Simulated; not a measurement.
# C5H3GeO5W: results and run times by method

C5H3GeO5W has 15 atoms, and is taken here with a charge of −1 and with spin multiplicity 3, which need not be its ground state. A run at the MP2/def2-SVPD level (312 basis functions) took 45 s, on 4 threads of an Intel Xeon Platinum 8124M, building on an earlier run. Every run below took under a minute.

Neighbour distances: W–Ge 2.69 Å, W–C 2.00 to 2.10 Å, C–O 1.17 to 1.18 Å, Ge–H 1.57 to 1.58 Å. Single points, computed with an electronic-structure code. Settings: unrestricted; no search from other starts; core potential; started from an earlier run. Hardware for each run: 4 threads of an Intel Xeon Platinum 8124M.
- PBE-D4 (def2-SVP, 219 functions): 7.0 s; energy −2711.14449 hartree
- r²SCAN-D4 (def2-SVP, 219 functions): 14 s; energy −2711.73515 hartree
- PBE0-D4 (def2-SVP, 219 functions): 13 s; energy −2711.09027 hartree
- MP2 (def2-SVPD, 312 functions; 19 frozen orbitals): 45 s; energy −2708.76790 hartree, correlation energy −2.26867 hartree

No ratio to PBE-D4/def2-SVP is drawn for r²SCAN-D4/def2-SVP, PBE0-D4/def2-SVP or MP2/def2-SVPD, because of different settings or a start from an earlier run. The highest filled level lies above zero in at least one run, where the extra charge is then held only by the finite basis.

The MP2/def2-SVPD run was launched with `dft run in.yaml --threads 4 --pin off --events-out ev --progress --plain --max-ram 6963MiB`.

Times are wall-clock times, each measured once on a host shared with other jobs, which makes it rough. The times of the program are those of a development build of December 2026. Results belong to these settings; their convergence is not shown here.
